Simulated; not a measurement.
# TmP: results and run times by method

The system is a crystal of composition TmP. A run at the r²SCAN level (4 atoms, 6×6×6 k mesh) finished in 15 min, on 1 thread of an Intel Xeon 6975P-C (Granite Rapids), building on an earlier run.

Cell: 4 atoms, space group Fm-3m, edges of 3.977, 3.977 and 7.955 Å, angles of 60°, 22.25 Å³ per atom. Single points with forces, stress and populations, run with an electronic-structure code. Settings: plane waves to 420 eV with PAW; a 10×10×5 k mesh; spin-polarised; started from an earlier run. Each one ran with 2 threads of an Arm Neoverse V2.

| Method | Gap (eV) | Pressure (GPa) | Wall time |
| --- | --- | --- | --- |
| LDA | none | −6.0 | 27 s |
| PBEsol | none | −3.6 | 23 s |

No ratio is drawn from the two times, because of a start from an earlier run.

Another cell: 4 atoms, space group Fm-3m, edges of 6.729 Å, angles of 33.6°, 20.73 Å³ per atom. Single point with forces, stress, bands on a path, DOS, Bader charges, populations and fields on a grid, computed with an electronic-structure code. Settings: plane waves to 500 eV with PAW; a 6×6×6 k mesh; spin-polarised; symmetry off; started from an earlier run. r²SCAN took 15 min on 1 thread of an Intel Xeon 6975P-C (Granite Rapids). Result: no gap, pressure 5.3 GPa.

The r²SCAN run was launched with `dft run input.yaml --threads 1 --pin off --max-ram 2560MiB --backend cpu --events-out ev --progress --plain --runs-dir out`.

Each time is the wall time of a single run on a host shared with other jobs, which makes it rough. The times of the program are those of a development build of December 2026. Some runs may not have reached the lowest state. The results hold for the settings shown, and need not be converged.
